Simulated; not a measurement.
Ca2VSe4: results and run times by method

The system is a crystal of composition Ca2VSe4. A run at the r²SCAN level (7 atoms, 6×6×8 k mesh) took 5.7 min, on 1 thread of an Intel Xeon 6975P-C (Granite Rapids).

Cell: 7 atoms, space group Cmmm, edges of 7.181, 7.181 and 3.869 Å, angles of 90°, 90° and 106.4°, 27.34 Å³ per atom. Single points with forces, stress and populations, run with an electronic-structure code. Settings: a 6×6×8 k mesh; spin-polarised. Hardware for each run: 1 thread of an Intel Xeon 6975P-C (Granite Rapids).

Method  Basis        Gap (eV)  Pressure (GPa)  Largest force (eV/Å)  Net moment (μB)  Wall time  Notes
PBE     PAW, 420 eV  none      0.0             0.000                 1.01             4.7 min    started from an earlier run; also bands on a path, DOS, Bader charges and fields on a grid
r²SCAN  PAW, 500 eV  none      −0.3            0.053                 1.03             5.7 min

No ratio is drawn from the two times, since the runs differ in settings.

The r²SCAN run was launched with:
    dft run input.yaml --threads 1 --pin off --max-ram 2560MiB --backend cpu --events-out ev --progress --plain --runs-dir out

Times are wall-clock times, each measured once on a host shared with other jobs, which makes it rough. The program was a development build of December 2026, and later builds may differ in speed. With spin, its times can include a search for a lower state. Some runs may not have reached the lowest state. Results belong to these settings; their convergence is not shown here.
